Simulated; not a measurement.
# How long does r²SCAN take for C3H4FNa?

C3H4FNa has 9 atoms, and is taken here as neutral and with spin multiplicity 1. A run at the r²SCAN-D4/def2-SVP level (91 basis functions) needed 2.6 s, on 1 thread of an Intel Xeon Platinum 8259CL (Cascade Lake).

Neighbour distances include: Na–F 1.96 Å, Na–C 2.23 to 2.92 Å, C–F 1.48 Å, C–C 1.34 to 1.44 Å. Single points, computed with an electronic-structure code. Each one ran with 1 thread of an Intel Xeon Platinum 8259CL (Cascade Lake).
- r²SCAN-D4 (def2-SVP, 91 functions; no search from other starts): 2.6 s; energy −378.43205 hartree
- HF (STO-3G, 33 functions): 0.26 s; energy −372.35142 hartree

No ratio is drawn from the two times, since the runs differ in settings.

The r²SCAN-D4/def2-SVP run was launched with `dft run input.yaml --threads 1 --pin off --max-ram 2610MiB --events-out events.jsonl --progress --plain --runs-dir runs`.

Each time is the wall time of a single run on a shared host, where other jobs can slow it. The times of the program are those of a development build of December 2026. Unless noted, its times include a search for a lower state from other starts. The results hold for the settings shown, and need not be converged.
